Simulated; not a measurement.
# C4H3 at 6 levels of theory: results, times and hardware

C4H3 has 7 atoms, and is taken here with a charge of −1 and with spin multiplicity 1. A run at the CCSD(T)/def2-TZVPPD level (199 basis functions) needed 64 s, on 2 threads of an Arm Neoverse V1. Every run below took under five minutes.

Neighbour distances: C–C 1.21 to 1.42 Å, C–H 1.06 to 1.11 Å. Single points, run with an electronic-structure code. Settings: def2-TZVPPD (199 functions). Hardware for each run: 2 threads of an Arm Neoverse V1.

| Method | Energy (hartree) | Correlation energy (hartree) | HOMO–LUMO gap (eV) | Wall time | Notes |
| --- | --- | --- | --- | --- | --- |
| PBE-D4 | −153.94810 | – | – | 2.0 s |  |
| r²SCAN-D4 | −154.05001 | – | – | 4.0 s |  |
| B3LYP-D4 | −154.16504 | – | – | 3.1 s |  |
| PBE0-D4 | −153.95343 | – | 3.86 | 2.7 s |  |
| ωB97M-V | −154.08327 | – | – | 9.0 s |  |
| CCSD(T) | −153.80273 | −0.68685 | – | 64 s | 4 frozen orbitals |

With matching settings and hardware, r²SCAN-D4 took about 2.0 times as long as PBE-D4, ωB97M-V about 4.4 times and CCSD(T) about 31 times. The highest filled level lies above zero in at least one run, where the extra charge is then held only by the finite basis.

The CCSD(T) run was launched with `dft run in.yaml --threads 2 --pin off --events-out ev --progress --plain --max-ram 4352MiB`.

Each time is the wall time of a single run on a host shared with other jobs, which makes it rough. The program was a development build of December 2026, and later builds may differ in speed. Unless noted, its times include a search for a lower state from other starts. Results belong to these settings; their convergence is not shown here.
